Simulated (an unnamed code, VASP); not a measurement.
# What PBE and G₀W₀@PBE cost for Ba2SO

The system is a crystal of composition Ba2SO. A run at the G₀W₀@PBE level (4 atoms, 4×4×2 k mesh) took 26 min in VASP, with 1 MPI rank on an AMD EPYC (Zen 5).

Cell: 4 atoms, space group P4/mmm, edges of 4.293, 4.293 and 6.078 Å, angles of 90°, 28.00 Å³ per atom. Single points, run with VASP 6.6.1. Settings: no spin polarisation.

| Method | Basis | k mesh | Gap (eV) | Pressure (GPa) | Wall time | Hardware | Notes |
| --- | --- | --- | --- | --- | --- | --- | --- |
| PBE | PAW (Ba_sv, O, S), 520 eV | 4×4×2 | 1.55 | 1.5 | 23 s | 1 MPI rank, AMD EPYC 7R43 (Zen 3) | also forces, stress and fields on a grid |
| r²SCAN | PAW (Ba_sv, O, S), 520 eV | 4×4×2 | 1.88 | 1.1 | 1.7 min | 1 MPI rank, AMD EPYC 7R43 (Zen 3) | also forces, stress and fields on a grid |
| HSE06 | PAW (Ba_sv, O, S), 520 eV | 4×4×2 | 2.67 | 0.7 | 11 min | 1 MPI rank, Intel Xeon 6975P-C (Granite Rapids) | also forces, stress and fields on a grid |
| HSE06 | PAW (Ba_sv, O, S), 520 eV | 4×4×2 | 2.67 | 0.7 | 12 min | 1 × NVIDIA H100 + 1 MPI rank, AMD EPYC 7R13 (Zen 3) | also forces and stress |
| PBE0 | PAW (Ba_sv, O, S), 520 eV | 4×4×4 | 3.42 | 0.3 | 21 min | 2 MPI ranks, Intel Xeon 6975P-C (Granite Rapids) | also forces and stress |
| G₀W₀@PBE | PAW (Ba_sv_GW, O_GW, S_GW), 500 eV | 4×4×2 | 2.43 | – | 26 min | 1 MPI rank, AMD EPYC (Zen 5) | 350 bands; screening to 120 eV; PRECFOCK = Fast |
| G₀W₀@PBEsol | PAW (Ba_sv_GW, O_GW, S_GW), 500 eV | 4×4×2 | 2.88 | – | 12 min | 1 MPI rank, AMD EPYC (Zen 5) | 46 bands; screening to 60 eV; PRECFOCK = Fast |

On like hardware and at like settings, r²SCAN took about 4.4 times as long as PBE. No ratio to PBE is drawn for the other higher levels, since the runs differ in hardware or settings. From PBE to HSE06 (CPU) the gap goes from 1.55 to 2.67 eV. The 2.43 eV of G₀W₀@PBE is a quasiparticle gap; its starting point has 1.63 eV. The times of r²SCAN, HSE06 (CPU), HSE06 (GPU) and PBE0 include a first step with PBE, which took 19 s, 13 s, 33 s and 13 s. Of the 12 min for G₀W₀@PBEsol, the GW step itself took 2.7 min. A busy host probably lengthened the run of PBE0.

The cell is the same as above. Single points, run with the unnamed code. Settings: no spin polarisation.

| Method | Basis | k mesh | Gap (eV) | Pressure (GPa) | Notes |
| --- | --- | --- | --- | --- | --- |
| PBE | PAW, 420 eV | 4×4×4 | 1.64 | 0.4 | also forces and stress |
| r²SCAN | PAW, 500 eV | 6×6×4 | 1.96 | 0.0 | also forces, stress and bands on a path |
| HSE06 | PAW, 420 eV | 4×4×2 | 2.74 | −0.1 | also forces, stress, bands on a path and fields on a grid |
| G₀W₀@PBE | PAW, 420 eV | 4×4×2 | 2.57 | – | 774 empty bands; screening to 210 eV; contour deformation |

No ratio to PBE is drawn for r²SCAN, HSE06 or G₀W₀@PBE, since the runs differ in hardware and settings. The 2.57 eV of G₀W₀@PBE is a quasiparticle gap; its starting point has 1.63 eV.

Starting cell: 4 atoms, space group P4/mmm, edges of 4.304, 4.304 and 6.092 Å, angles of 90°, 28.21 Å³ per atom. Relaxation of cell and atoms, computed with VASP 6.6.1. Settings: plane waves to 660 eV with PAW (Ba_sv, O, S); a 6×6×4 k mesh; no spin polarisation. r²SCAN took 27 min with 1 MPI rank on an AMD EPYC (Zen 3). Result: relaxed volume 28.41 Å³/atom, gap 1.91 eV.

The time of r²SCAN includes a first relaxation with PBE, which took 5.0 min.

Each step of the G₀W₀@PBE (VASP) run was launched with `mpirun -np 1 vasp_std > vasp.out`.

Each time is the wall time of a single run on a host shared with other jobs, which makes it rough. Other jobs may have used the GPU too. The unnamed code was a development build of December 2026. Gaps are read on the k mesh, which can miss the band edges. Results belong to these settings; their convergence is not shown here.
